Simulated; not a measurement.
# How long does r²SCAN take for BeFe2Si?

The system is a crystal of composition BeFe2Si. A relaxation of cell and atoms at the r²SCAN level (4 atoms, 14×14×14 k mesh) needed 1.7 min, on 1 thread of an Intel Xeon Platinum 8488C (Sapphire Rapids). Every run below took under five minutes.

Starting cell: 4 atoms, space group Fm-3m, edges of 3.810 Å, angles of 60°, 9.78 Å³ per atom. Relaxations of cell and atoms, computed with an electronic-structure code. Further output: populations. Settings: a 14×14×14 k mesh; spin-polarised.
- PBE (plane waves to 420 eV with PAW): 51 s on 1 thread of an Intel Xeon Platinum 8375C (Ice Lake); relaxed volume 9.80 Å³/atom, no gap, net moment 1.16 μB
- r²SCAN (plane waves to 500 eV with PAW): 1.7 min on 1 thread of an Intel Xeon Platinum 8488C (Sapphire Rapids); relaxed volume 9.56 Å³/atom, no gap, net moment 1.31 μB

No ratio is drawn from the two times, since the runs differ in hardware and settings.

The r²SCAN run was launched with `dft run input.yaml --threads 1 --pin off --max-ram 2560MiB --backend cpu --events-out ev --progress --plain --runs-dir out`.

Times are wall-clock times, each measured once on a shared host, where other jobs can slow it. The program was a development build of December 2026, and later builds may differ in speed. With spin, its times can include a search for a lower state. Some runs may not have reached the lowest state. The results hold for the settings shown, and need not be converged.
